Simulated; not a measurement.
GePHF at 11 levels of theory: results, times and hardware

GePHF has 4 atoms, and is taken here with a charge of +1 and with spin multiplicity 5, which need not be its ground state. A run at the CCSDT(Q)/cc-pVDZ level (64 basis functions) finished in 11 s, on one NVIDIA H100 GPU and 2 threads of an AMD EPYC 7R13 (Zen 3).

Neighbour distances: Ge–P 2.39 Å, P–F 1.60 Å, P–H 1.43 Å. Single points, computed with an electronic-structure code. Settings: cc-pVDZ (64 functions); unrestricted.

Method    Energy (hartree)  Correlation energy (hartree)  Wall time  Hardware                                            Notes
PBE       −2517.73302       –                             1.5 s      1 thread, AMD EPYC 7R13 (Zen 3)
B97M-V    −2517.76759       –                             7.0 s      1 thread, AMD EPYC 7R13 (Zen 3)
r²SCAN    −2518.21908       –                             4.2 s      1 thread, AMD EPYC 7R13 (Zen 3)                     also forces
HF        −2515.68995       –                             1.8 s      1 thread, AMD EPYC 7R13 (Zen 3)
B3LYP     −2518.34762       –                             2.5 s      1 thread, AMD EPYC 7R13 (Zen 3)
PBE0      −2517.80688       –                             3.0 s      1 thread, AMD EPYC 7R13 (Zen 3)                     also forces
ωB97M-V   −2518.12413       –                             12 s       1 thread, AMD EPYC 7R13 (Zen 3)                     also forces
B2PLYP    −2517.66874       –                             4.0 s      1 thread, AMD EPYC 7R13 (Zen 3)                     20 frozen orbitals
RPA@PBE   −2516.18690       −0.56629                      2.4 s      1 thread, AMD EPYC 7R13 (Zen 3)                     20 frozen orbitals
CCSD(T)   −2516.04418       −0.35423                      16 s       1 thread, AMD EPYC 7R13 (Zen 3)                     20 frozen orbitals; also forces
CCSDT(Q)  −2516.04721       −0.35726                      11 s       1 × NVIDIA H100 + 2 threads, AMD EPYC 7R13 (Zen 3)  20 frozen orbitals

No ratio to PBE is drawn for the higher levels, because of different hardware or settings or searches for a lower state. CCSDT(Q) lies 3.03 millihartree below CCSD(T).

The CCSDT(Q) run was launched with:
    dft run in.yaml --threads 2 --pin off --events-out ev --progress --plain --max-ram 24576MiB --backend cuda --devices 0, --max-vram 18GiB

Each time is the wall time of a single run on a host shared with other jobs, which makes it rough. Other jobs may have used the GPU too. The times of the program are those of a development build of December 2026. Unless noted, its times include a search for a lower state from other starts. Results belong to these settings; their convergence is not shown here.
